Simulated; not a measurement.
# MgInBr3: results and run times by method

The system is a crystal of composition MgInBr3. A run at the HSE06 level (20 atoms, 2×6×2 k mesh) needed 17 min, on 6 threads of an AMD EPYC 9R45 (Zen 5).

Cell: 20 atoms, space group Pnma, edges of 9.633, 3.957 and 15.495 Å, angles of 90°, 29.53 Å³ per atom. Single points with forces, stress, DOS, Bader charges, populations and fields on a grid, computed with an electronic-structure code. Settings: no spin polarisation. Each run used 6 threads of an AMD EPYC 9R45 (Zen 5).
- r²SCAN (plane waves to 500 eV with PAW (an earlier set); 4×8×2 mesh; also bands on a path): 56 s; gap 2.32 eV, pressure 0.0 GPa, largest force 0.006 eV/Å
- HSE06 (plane waves to 420 eV with PAW (an earlier set); 2×6×2 mesh; also bands on a path): 17 min; gap 2.69 eV, pressure 0.3 GPa, largest force 0.077 eV/Å
- PBE0 (plane waves to 420 eV with PAW (an earlier set); 2×6×2 mesh): 3.4 min; gap 3.35 eV, pressure 0.2 GPa, largest force 0.071 eV/Å

No ratio to r²SCAN is drawn for HSE06 or PBE0, since the runs differ in settings.

Starting cell: 20 atoms, space group Pnma, edges of 9.440, 3.954 and 15.374 Å, angles of 90°, 28.69 Å³ per atom. Relaxation of cell and atoms, run with an electronic-structure code. Settings: plane waves to 500 eV with PAW (an earlier set); a 4×8×2 k mesh; no spin polarisation. r²SCAN took 2.0 min on 6 threads of an AMD EPYC 9R45 (Zen 5). Result: relaxed volume 29.53 Å³/atom, gap 2.32 eV.

The HSE06 run was launched with `dft run input.yaml --threads 6 --pin off --max-ram 14336MiB --backend cpu --events-out ev --progress --plain --runs-dir out`.

Each time is the wall time of a single run on a host shared with other jobs, which makes it rough. The program was a development build of December 2026, and later builds may differ in speed. Gaps are read on the k mesh, which can miss the band edges. The results hold for the settings shown, and need not be converged.
